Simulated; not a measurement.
# Timings for Ti2As: PBE and r²SCAN

The system is a crystal of composition Ti2As. A run at the r²SCAN level (3 atoms, 14×14×14 k mesh) took 13 s, on 1 thread of an Intel Xeon 6975P-C (Granite Rapids). Every run below took under a minute.

Starting cell: 3 atoms, space group I4/mmm, edges of 4.468 Å, angles of 124°, 124° and 83.1°, 19.58 Å³ per atom. Relaxation of cell and atoms, run with an electronic-structure code. Settings: plane waves to 420 eV with PAW; a 7×7×7 k mesh; no spin polarisation. PBE took 19 s on 1 thread of an Intel Xeon 6975P-C (Granite Rapids). Result: relaxed volume 15.97 Å³/atom, no gap.

Another cell: 3 atoms, space group I4/mmm, edges of 4.860 Å, angles of 139.5°, 139.5° and 58.6°, 15.97 Å³ per atom. Single point with forces and stress, run with an electronic-structure code. Settings: plane waves to 500 eV with PAW; a 14×14×14 k mesh; no spin polarisation. r²SCAN took 13 s on 1 thread of an Intel Xeon 6975P-C (Granite Rapids). Result: no gap, pressure −1.6 GPa, largest force 0.079 eV/Å.

The r²SCAN run was launched with `dft run input.yaml --threads 1 --pin off --max-ram 2560MiB --backend cpu --events-out ev --progress --plain --runs-dir out`.

Times are wall-clock times, each measured once on a shared host, where other jobs can slow it. The times of the program are those of a development build of December 2026. The results hold for the settings shown, and need not be converged.
